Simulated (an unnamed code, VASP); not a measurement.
# The cost of calculations on Cd4TeSe3

The system is a periodic cell of composition Cd4TeSe3. A run at the HSE06 level (64 atoms, 1×1×1 shifted k mesh) needed 66 s in the unnamed code, on one NVIDIA GB200 GPU and 8 threads of an Arm Neoverse V2.

Cell: 64 atoms, space group P1, edges of 12.365 Å, angles of 90°, 29.54 Å³ per atom. Single point with forces, populations and analysis of states, computed with the unnamed code. Settings: plane waves to 420 eV with PAW; a 1×1×1 shifted k mesh; no spin polarisation; symmetry off. HSE06 took 66 s on one NVIDIA GB200 GPU and 8 threads of an Arm Neoverse V2. Result: gap 2.43 eV, largest force 0.021 eV/Å.

The cell is the same as above. Single point with forces, stress and fields on a grid, computed with VASP 6.6.1. Settings: plane waves to 500 eV with PAW (Cd, Se, Te); a 1×1×1 shifted k mesh; no spin polarisation; symmetry off. PBEsol result: gap 1.51 eV, pressure 0.3 GPa, largest force 0.022 eV/Å.

The HSE06 run was launched with `dft run in.yaml --threads 8 --pin off --max-ram 118750MiB --runs-dir r --events-out ev --progress --plain --backend cuda --devices 0, --max-vram 170GiB`.

Times are wall-clock times, each measured once on a shared host, where other jobs can slow it. Other jobs may have used the GPU too. The unnamed code was a development build of December 2026, and later builds may differ in speed. Gaps are read on the k mesh, which can miss the band edges. The results hold for the settings shown, and need not be converged.
